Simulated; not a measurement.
# CH6F2Si2 at 2 levels of theory: results, times and hardware

CH6F2Si2 (SMILES C[SiH2][SiH](F)F) has 11 atoms, and is taken here as neutral and with spin multiplicity 3, which need not be its ground state. A run at the B2GP-PLYP/def2-TZVPD level (257 basis functions) took 26 s, on 4 threads of an AMD EPYC 9R45 (Zen 5).

Neighbour distances include: Si–Si 2.34 Å, Si–F 1.60 Å, Si–C 1.87 Å, Si–H 1.48 to 1.49 Å. Single point with forces, computed with an electronic-structure code. Settings: def2-TZVPD (257 functions); unrestricted. B2GP-PLYP (13 frozen orbitals) took 26 s on 4 threads of an AMD EPYC 9R45 (Zen 5). Result: energy −819.92376 hartree.

Another geometry was used too. Neighbour distances include: Si–Si 2.45 Å, Si–F 1.43 to 1.63 Å, Si–C 1.67 Å, Si–H 1.33 to 1.59 Å. The geometry need not be a minimum. Single point with forces, run with an electronic-structure code. Settings: 6-31G (65 functions); unrestricted; density fitting. PBE0-D3(BJ)-ATM took 1.6 s on 4 threads of an AMD EPYC 9R45 (Zen 5). Result: energy −819.50687 hartree, dipole 2.53 D.

The B2GP-PLYP/def2-TZVPD run was launched with `dft run in.yaml --threads 4 --pin off --events-out ev --progress --plain --max-ram 10444MiB`.

Times are wall-clock times, each measured once on a shared host, where other jobs can slow it. The times of the program are those of a development build of December 2026. Unless noted, its times include a search for a lower state from other starts. Results belong to these settings; their convergence is not shown here.
